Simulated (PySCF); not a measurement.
# The cost of calculations on C5H6F3NO

C5H6F3NO (SMILES CNC(=O)C=CC(F)(F)F) has 16 atoms, and is taken here as neutral and with spin multiplicity 1. An NMR calculation at the PBE0/pcSseg-1 level (200 basis functions) took 39 s in PySCF, on 1 thread of an Arm Neoverse V1. Every run below took under a minute.

Neighbour distances include: C–F 1.34 to 1.36 Å, C–O 1.21 Å, C–N 1.35 to 1.44 Å, C–C 1.33 to 1.50 Å. NMR calculations with field gradients, run with PySCF 2.14.0 (with in-house routines). Settings: density fitting. Each run used 1 thread of an Arm Neoverse V1.

| Method | Basis | Mean C shielding (ppm) | Mean H shielding (ppm) | HOMO–LUMO gap (eV) | Wall time | Notes |
| --- | --- | --- | --- | --- | --- | --- |
| PW91 | STO-3G (56 functions) | 143.6 | 29.05 | 3.40 | 14 s | also a triplet excitation |
| revPBE | pcSseg-1 (200 functions) | 65.1 | 27.21 | 3.75 | 51 s | also a triplet excitation |
| PBE0 | pcSseg-1 (200 functions) | 66.7 | 27.11 | 6.19 | 39 s | also fields on a grid |

No ratio to PW91/STO-3G is drawn for PBE0/pcSseg-1, since the runs differ in settings.

Each time is the wall time of a single run on a shared host, where other jobs can slow it. Results belong to these settings; their convergence is not shown here.
